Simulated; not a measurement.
# CH6FNSn at 8 levels of theory: results, times and hardware

CH6FNSn (SMILES FC[NH][SnH3]) has 10 atoms, and is taken here as neutral and with spin multiplicity 1. A run at the CCSD(T)/def2-TZVPP level (227 basis functions) took 2.6 min, on 4 threads of an Arm Neoverse V1. Every run below took under five minutes.

Neighbour distances include: Sn–N 2.04 Å, C–F 1.41 Å, C–N 1.40 Å, Sn–H 1.70 to 1.71 Å. Single points, computed with an electronic-structure code. Settings: core potential. Hardware for each run: 4 threads of an Arm Neoverse V1.

| Method | Basis | Energy (hartree) | Correlation energy (hartree) | HOMO–LUMO gap (eV) | Dipole (D) | Wall time | Notes |
| --- | --- | --- | --- | --- | --- | --- | --- |
| PBE-D4 | def2-TZVPP (227 functions) | −410.45102 | – | 5.14 | 1.43 | 2.1 s | also forces |
| r²SCAN-D4 | def2-TZVPP (227 functions) | −410.65379 | – | 5.83 | 1.47 | 4.4 s | also forces |
| PBE0-D4 | def2-TZVPP (227 functions) | −410.47065 | – | 7.30 | – | 2.4 s |  |
| ωB97M-V | def2-TZVPP (227 functions) | −410.54519 | – | 11.03 | 1.50 | 10 s | also forces |
| ωB97X-V | def2-TZVPP (227 functions) | −410.59195 | – | 11.50 | – | 7.0 s |  |
| B2PLYP | def2-TZVPP (227 functions) | −410.32302 | – | – | – | 4.9 s | 7 frozen orbitals |
| MP2 | def2-QZVPP (433 functions) | −409.90389 | −1.23490 | – | – | 17 s | 7 frozen orbitals |
| CCSD(T) | def2-TZVPP (227 functions) | −409.68659 | −1.02861 | – | – | 2.6 min | 7 frozen orbitals |

With matching settings and hardware, r²SCAN-D4/def2-TZVPP took about 2.1 times as long as PBE-D4/def2-TZVPP, and ωB97M-V/def2-TZVPP about 4.7 times. No ratio to PBE-D4/def2-TZVPP is drawn for the other higher levels, since the runs differ in settings.

The CCSD(T)/def2-TZVPP run was launched with `dft run in.yaml --threads 4 --pin off --events-out ev --progress --plain --max-ram 10444MiB`.

Each time is the wall time of a single run on a shared host, where other jobs can slow it. The times of the program are those of a development build of December 2026. Unless noted, its times include a search for a lower state from other starts. The results hold for the settings shown, and need not be converged.
